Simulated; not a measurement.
# How long does r²SCAN take for C2H8BGa?

C2H8BGa (SMILES CC[BH2-][GaH+]) has 12 atoms, and is taken here as neutral and with spin multiplicity 1. A run at the r²SCAN-D4/def2-SVP level (114 basis functions) needed 2.2 s, on 2 threads of an Arm Neoverse V2. Every run below took under ten seconds.

Neighbour distances include: Ga–B 2.33 Å, C–C 1.53 Å, B–C 1.60 Å, Ga–H 1.85 Å. Single points, computed with an electronic-structure code. Hardware for each run: 2 threads of an Arm Neoverse V2.

| Method | Basis | Energy (hartree) | Wall time | Notes |
| --- | --- | --- | --- | --- |
| r²SCAN-D4 | def2-SVP (114 functions) | −2030.26718 | 2.2 s | no search from other starts |
| HF | STO-3G (41 functions) | −2004.59612 | 0.54 s |  |

No ratio is drawn from the two times, since the runs differ in settings.

The r²SCAN-D4/def2-SVP run was launched with `dft run input.yaml --threads 2 --pin off --max-ram 4350MiB --events-out events.jsonl --progress --plain --runs-dir runs`.

Each time is the wall time of a single run on a shared host, where other jobs can slow it. The times of the program are those of a development build of December 2026. Unless noted, its times include a search for a lower state from other starts. Results belong to these settings; their convergence is not shown here.
